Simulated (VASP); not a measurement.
# The cost of calculations on Ti16AsN14

The system is a supercell of composition Ti16AsN14. A run at the r²SCAN level (31 atoms, 3×3×3 k mesh) took 2.0 h in VASP, with 1 MPI rank on an Intel Xeon.

Cell: 31 atoms, edges of 7.355 Å, angles of 109.5°, 9.88 Å³ per atom. Single points with forces and stress, run with VASP 6.6.1. Settings: a 3×3×3 k mesh; no spin polarisation.
- LDA (plane waves to 520 eV with PAW (As, N, Ti_sv)): 33 min with 1 MPI rank on an AMD EPYC (Zen 5); no gap, pressure 0.9 GPa, largest force 0.355 eV/Å
- PBEsol (plane waves to 520 eV with PAW (As, N, Ti_sv)): 34 min with 1 MPI rank on an AMD EPYC (Zen 5); no gap, pressure 7.1 GPa, largest force 0.167 eV/Å
- r²SCAN (plane waves to 580 eV with PAW (As, N, Ti_sv); also fields on a grid): 2.0 h with 1 MPI rank on an Intel Xeon; no gap, pressure 14.3 GPa, largest force 0.241 eV/Å

No ratio to LDA is drawn for r²SCAN, since the runs differ in hardware and settings. The time of r²SCAN includes a first step with PBE, which took 49 min.

Each step of the r²SCAN run was launched with `mpirun -np 1 vasp_std > vasp.out`.

Times are wall-clock times, each measured once on a shared host, where other jobs can slow it. Results belong to these settings; their convergence is not shown here.
